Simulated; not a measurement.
# How long does PBE0 take for C10H4Cl3F17Si?

C10H4Cl3F17Si (SMILES FC(F)(F)C(F)(F)C(F)(F)C(F)(F)C(F)(F)C(F)(F)C(F)(F)C(F)(F)CC[Si](Cl)(Cl)Cl) has 35 atoms, and is taken here as neutral and with spin multiplicity 3, which need not be its ground state. A run at the PBE0-D4/def2-TZVP level (1009 basis functions) took 22 s, on one NVIDIA H100 GPU and 2 threads of an AMD EPYC 7R13 (Zen 3).

Neighbour distances include: Si–Cl 2.06 to 2.07 Å, Si–C 1.88 Å, C–F 1.34 to 1.37 Å, C–C 1.52 to 1.57 Å. Single points, run with an electronic-structure code. Settings: def2-TZVP (1009 functions); unrestricted; no search from other starts; density fitting. Each run used one NVIDIA H100 GPU and 2 threads of an AMD EPYC 7R13 (Zen 3).
- PBE-D4 (started from an earlier run): 22 s; energy −3749.05966 hartree
- PBE0-D4: 22 s; energy −3749.16774 hartree

No ratio is drawn from the two times, since the runs differ in settings.

The PBE0-D4 run was launched with `dft run in.yaml --threads 2 --pin off --events-out ev --progress --plain --max-ram 22528MiB --backend cuda --devices 0, --max-vram 18GiB`.

Each time is the wall time of a single run on a shared host, where other jobs can slow it. Other jobs may have used the GPU too. The program was a development build of December 2026, and later builds may differ in speed. Results belong to these settings; their convergence is not shown here.
